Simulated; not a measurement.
The cost of calculations on BeSe

The system is a crystal of composition BeSe. A run at the r²SCAN level (8 atoms, 4×6×4 k mesh) needed 31 s, on 1 thread of an Arm Neoverse V2, building on an earlier run. Every run below took under five minutes.

Cell: 8 atoms, space group Pnma, edges of 6.450, 3.712 and 6.360 Å, angles of 90°, 19.03 Å³ per atom. Single points, computed with an electronic-structure code. Settings: a 4×6×4 k mesh; no spin polarisation. Each run used 1 thread of an Arm Neoverse V2.

Method  Basis        Gap (eV)  Pressure (GPa)  Largest force (eV/Å)  Wall time  Notes
LDA     PAW, 420 eV  3.27      −3.7            0.136                 2.2 min    also forces, stress, bands on a path, DOS, Bader charges, populations and fields on a grid
PBE     PAW, 420 eV  3.40      –               –                     16 s       started from an earlier run; also analysis of states
r²SCAN  PAW, 500 eV  3.87      –               –                     31 s       started from an earlier run; also analysis of states

No ratio to PBE is drawn for r²SCAN, since the runs differ in settings.

The r²SCAN run was launched with:
    dft run input.yaml --threads 1 --pin off --max-ram 2560MiB --backend cpu --events-out ev --progress --plain --runs-dir out

Times are wall-clock times, each measured once on a host shared with other jobs, which makes it rough. The program was a development build of December 2026, and later builds may differ in speed. Gaps are read on the k mesh, which can miss the band edges. Results belong to these settings; their convergence is not shown here.
